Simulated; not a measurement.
The cost of calculations on C3H4BLi

C3H4BLi has 9 atoms, and is taken here as neutral and with spin multiplicity 1. A run at the CCSD(T)/def2-TZVP level (162 basis functions) took 1.8 min, on 2 threads of an AMD EPYC (Zen 3).

Neighbour distances include: C–C 1.23 Å, B–C 1.47 to 1.56 Å, Li–C 2.08 to 2.43 Å, Li–B 2.25 Å. Single points, computed with an electronic-structure code. Each run used 2 threads of an AMD EPYC (Zen 3).

Method   Basis                       Energy (hartree)  Correlation energy (hartree)  HOMO–LUMO gap (eV)  Dipole (D)  Wall time  Notes
PBE0     def2-TZVPD (201 functions)  −148.89644        –                             4.70                5.55        15 s       also forces
CCSD(T)  def2-TZVP (162 functions)   −148.74523        −0.68007                      –                   –           1.8 min    4 frozen orbitals

No ratio is drawn from the two times, since the runs differ in settings.

The CCSD(T)/def2-TZVP run was launched with:
    dft run input.yaml --threads 2 --pin off --max-ram 4350MiB --events-out events.jsonl --progress --plain --runs-dir runs

Times are wall-clock times, each measured once on a shared host, where other jobs can slow it. The times of the program are those of a development build of December 2026. Unless noted, its times include a search for a lower state from other starts. The results hold for the settings shown, and need not be converged.
